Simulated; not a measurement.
# How long does HSE06 take for Ba8Y2Zr6O24?

The system is a supercell of composition Ba8Y2Zr6O24. A run at the HSE06 level (40 atoms, 1×1×1 shifted k mesh) needed 18 s, on one NVIDIA GB200 GPU and 8 threads of an Arm Neoverse V2.

Cell: 40 atoms, edges of 8.362 Å, angles of 90°, 14.62 Å³ per atom. Single points with forces, populations and analysis of states, computed with an electronic-structure code. Settings: a 1×1×1 shifted k mesh; spin-polarised; symmetry off. Each one ran with one NVIDIA GB200 GPU and 8 threads of an Arm Neoverse V2.
- r²SCAN (plane waves to 500 eV with PAW): 4.4 s; gap 0.11 eV, largest force 0.080 eV/Å, net moment 2.00 μB
- HSE06 (plane waves to 420 eV with PAW): 18 s; gap 0.45 eV, largest force 0.182 eV/Å, net moment 2.00 μB

No cost ratio is given, since the runs differ in settings. At one k point in this cell, the results of HSE06 may be off.

The HSE06 run was launched with `dft run in.yaml --threads 8 --pin off --max-ram 118750MiB --runs-dir r --events-out ev --progress --plain --backend cuda --devices 0, --max-vram 170GiB`.

Times are wall-clock times, each measured once on a host shared with other jobs, which makes it rough. Other jobs may have used the GPU too. The program was a development build of December 2026, and later builds may differ in speed. With spin, its times can include a search for a lower state. Gaps lie between the cell's highest filled and lowest empty level on the k mesh. The 1×1×1 mesh is coarse, and a denser one would cost more. Results belong to these settings; their convergence is not shown here.
